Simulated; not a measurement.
# The cost of calculations on InGaGeH3Cl

InGaGeH3Cl has 7 atoms, and is taken here as neutral and with spin multiplicity 1. A run at the CCSD(T)/def2-SVP level (123 basis functions) finished in 26 s, on 2 threads of an Intel Xeon Platinum 8488C (Sapphire Rapids).

Neighbour distances: In–Ge 2.97 Å, In–Cl 2.88 Å, Ga–Cl 2.45 Å, Ge–H 1.57 to 1.60 Å. Single points, run with an electronic-structure code. Settings: core potential. Each run used 2 threads of an Intel Xeon Platinum 8488C (Sapphire Rapids).

| Method | Basis | Energy (hartree) | Correlation energy (hartree) | Wall time | Notes |
| --- | --- | --- | --- | --- | --- |
| MP2 | def2-TZVPP (230 functions) | −4650.09791 | −0.93753 | 17 s | 27 frozen orbitals |
| CCSD(T) | def2-SVP (123 functions) | −4649.17753 | −0.69044 | 26 s | 27 frozen orbitals |

No ratio is drawn from the two times, since the runs differ in settings.

The CCSD(T)/def2-SVP run was launched with `dft run input.yaml --threads 2 --pin off --max-ram 4350MiB --events-out events.jsonl --progress --plain --runs-dir runs`.

Each time is the wall time of a single run on a host shared with other jobs, which makes it rough. The program was a development build of December 2026, and later builds may differ in speed. Unless noted, its times include a search for a lower state from other starts. Results belong to these settings; their convergence is not shown here.
